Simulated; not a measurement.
# The cost of calculations on C5H6BF

C5H6BF (SMILES CB1C=CC(F)=C1) has 13 atoms, and is taken here as neutral and with spin multiplicity 1. A run at the r²SCAN-D4/def2-SVP level (128 basis functions) took 2.5 s, on 2 threads of an Intel Xeon Platinum 8259CL (Cascade Lake). Every run below took under ten seconds.

Neighbour distances: C–F 1.34 Å, C–C 1.33 to 1.48 Å, B–C 1.56 to 1.59 Å, C–H 1.08 to 1.09 Å. Single points, run with an electronic-structure code. Each run used 2 threads of an Intel Xeon Platinum 8259CL (Cascade Lake).
- r²SCAN-D4 (def2-SVP, 128 functions; no search from other starts): 2.5 s; energy −318.37548 hartree, HOMO–LUMO gap 2.26 eV
- HF (STO-3G, 41 functions): 0.36 s; energy −312.88135 hartree

No cost ratio is given, since the runs differ in settings.

The r²SCAN-D4/def2-SVP run was launched with `dft run input.yaml --threads 2 --pin off --max-ram 5220MiB --events-out events.jsonl --progress --plain --runs-dir runs`.

Times are wall-clock times, each measured once on a shared host, where other jobs can slow it. The times of the program are those of a development build of December 2026. Unless noted, its times include a search for a lower state from other starts. The results hold for the settings shown, and need not be converged.
